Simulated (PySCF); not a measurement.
# Timings for C4H10BN: KT3, PBE0 and more

C4H10BN (SMILES B1CCCCN1) has 16 atoms, and is taken here as neutral and with spin multiplicity 1. An NMR calculation at the PBE0/pcSseg-2 level (356 basis functions) needed 44 s in PySCF, on 1 thread of an Intel Xeon 6975P-C (Granite Rapids). Every run below took under a minute.

Neighbour distances include: C–N 1.45 Å, B–N 1.39 Å, C–C 1.52 to 1.53 Å, B–C 1.57 Å. NMR calculations, computed with PySCF 2.14.0 (with in-house routines). Settings: pcSseg-2 (356 functions); density fitting. Each run used 1 thread of an Intel Xeon 6975P-C (Granite Rapids).
- KT3: 55 s; mean C shielding 151.3 ppm, mean H shielding 29.10 ppm, HOMO–LUMO gap 5.84 eV
- B97-2: 39 s; mean C shielding 154.9 ppm, mean H shielding 29.22 ppm, HOMO–LUMO gap 7.70 eV
- PBE0 (also field gradients): 44 s; mean C shielding 155.7 ppm, mean H shielding 29.08 ppm, HOMO–LUMO gap 7.94 eV
- ωB97X-D: 52 s; mean C shielding 156.5 ppm, mean H shielding 29.26 ppm, HOMO–LUMO gap 11.49 eV

With matching settings and hardware, ωB97X-D took about as long as KT3. No ratio to KT3 is drawn for PBE0, since the runs differ in settings.

Times are wall-clock times, each measured once on a shared host, where other jobs can slow it. Results belong to these settings; their convergence is not shown here.
